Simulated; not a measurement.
The cost of calculations on KGeI3

The system is a crystal of composition KGeI3. A run at the HSE06 level (5 atoms, 4×4×4 k mesh) took 1.7 min, on 4 threads of an Arm Neoverse V2. Every run below took under five minutes.

Cell: 5 atoms, space group Pm-3m, edges of 5.913 Å, angles of 90°, 41.35 Å³ per atom. Single points with forces, stress and bands on a path, computed with an electronic-structure code. Settings: a 4×4×4 k mesh; no spin polarisation. Each one ran with 4 threads of an Arm Neoverse V2.

Method  Basis        Gap (eV)  Pressure (GPa)  Wall time
PBE     PAW, 420 eV  0.47      0.5             2.2 s
r²SCAN  PAW, 500 eV  0.53      0.0             4.7 s
HSE06   PAW, 420 eV  0.83      0.1             1.7 min

No ratio to PBE is drawn for r²SCAN or HSE06, since the runs differ in settings. From PBE to HSE06 the gap goes from 0.47 to 0.83 eV.

The HSE06 run was launched with:
    dft run input.yaml --threads 4 --pin off --max-ram 4608MiB --backend cpu --events-out ev --progress --plain --runs-dir out

Each time is the wall time of a single run on a shared host, where other jobs can slow it. The times of the program are those of a development build of December 2026. Gaps are read on the k mesh, which can miss the band edges. Results belong to these settings; their convergence is not shown here.
